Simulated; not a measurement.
# How long does CCSD(T) take for C5H6?

C5H6 (SMILES C=C1C=CC1) has 11 atoms, and is taken here as neutral and with spin multiplicity 1. A run at the CCSD(T)/def2-SVP level (100 basis functions) needed 19 s, on 2 threads of an AMD EPYC (Zen 3). Every run below took under a minute.

Neighbour distances: C–C 1.34 to 1.54 Å, C–H 1.09 to 1.10 Å. Single points, run with an electronic-structure code. Each run used 2 threads of an AMD EPYC (Zen 3).

| Method | Basis | Energy (hartree) | Correlation energy (hartree) | Wall time | Notes |
| --- | --- | --- | --- | --- | --- |
| MP2 | def2-TZVPP (239 functions) | −193.61887 | −0.80067 | 15 s | 5 frozen orbitals |
| CCSD(T) | def2-SVP (100 functions) | −193.34272 | −0.73603 | 19 s | 5 frozen orbitals |

No cost ratio is given, since the runs differ in settings.

Another geometry was used too. Neighbour distances: C–C 1.32 to 1.53 Å, C–H 1.07 to 1.09 Å. Single point, computed with an electronic-structure code. Settings: def2-SVP (100 functions); no search from other starts. r²SCAN-D4 took 4.2 s on 2 threads of an AMD EPYC (Zen 3). Result: energy −193.79234 hartree.

The CCSD(T)/def2-SVP run was launched with `dft run input.yaml --threads 2 --pin off --max-ram 4350MiB --events-out events.jsonl --progress --plain --runs-dir runs`.

Times are wall-clock times, each measured once on a shared host, where other jobs can slow it. The program was a development build of December 2026, and later builds may differ in speed. Unless noted, its times include a search for a lower state from other starts. The results hold for the settings shown, and need not be converged.
